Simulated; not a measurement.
How long does RPA@PBE take for C3H9CeS3?

C3H9CeS3 has 16 atoms, and is taken here as neutral and with spin multiplicity 2. A run at the RPA@PBE/def2-SVP level (219 basis functions) took 40 s, on 4 threads of an Arm Neoverse V2, building on an earlier run. Every run below took under ten minutes.

Neighbour distances include: Ce–S 2.63 to 2.65 Å, Ce–C 2.99 to 3.21 Å, C–S 1.83 to 1.84 Å, Ce–H 2.50 to 2.78 Å. Single points, run with an electronic-structure code. Settings: unrestricted; core potential. Hardware for each run: 4 threads of an Arm Neoverse V2.

Method     Basis                       Energy (hartree)  Correlation energy (hartree)  Dipole (D)  Wall time  Notes
PBE-D4     def2-SVP (219 functions)    −1788.33894       –                             –           28 s       no search from other starts; started from an earlier run
r²SCAN-D4  def2-SVP (219 functions)    −1788.99828       –                             3.03        8.6 min    also forces
PBE0-D4    def2-SVP (219 functions)    −1788.44662       –                             –           54 s       no search from other starts; started from an earlier run
PBE0-DH    def2-mTZVP (219 functions)  −1788.78613       –                             –           5.8 min    22 frozen orbitals; no search from other starts
MP2        def2-SVP (219 functions)    −1786.38896       −1.70000                      –           65 s       22 frozen orbitals; no search from other starts; started from an earlier run
RPA@PBE    def2-SVP (219 functions)    −1787.09010       −2.52173                      –           40 s       22 frozen orbitals; no search from other starts; started from an earlier run

No ratio to PBE-D4/def2-SVP is drawn for the higher levels, because of different settings or a start from an earlier run.

The RPA@PBE/def2-SVP run was launched with:
    dft run in.yaml --threads 4 --pin off --events-out ev --progress --plain --max-ram 6963MiB

Each time is the wall time of a single run on a host shared with other jobs, which makes it rough. The times of the program are those of a development build of December 2026. Unless noted, its times include a search for a lower state from other starts. The results hold for the settings shown, and need not be converged.
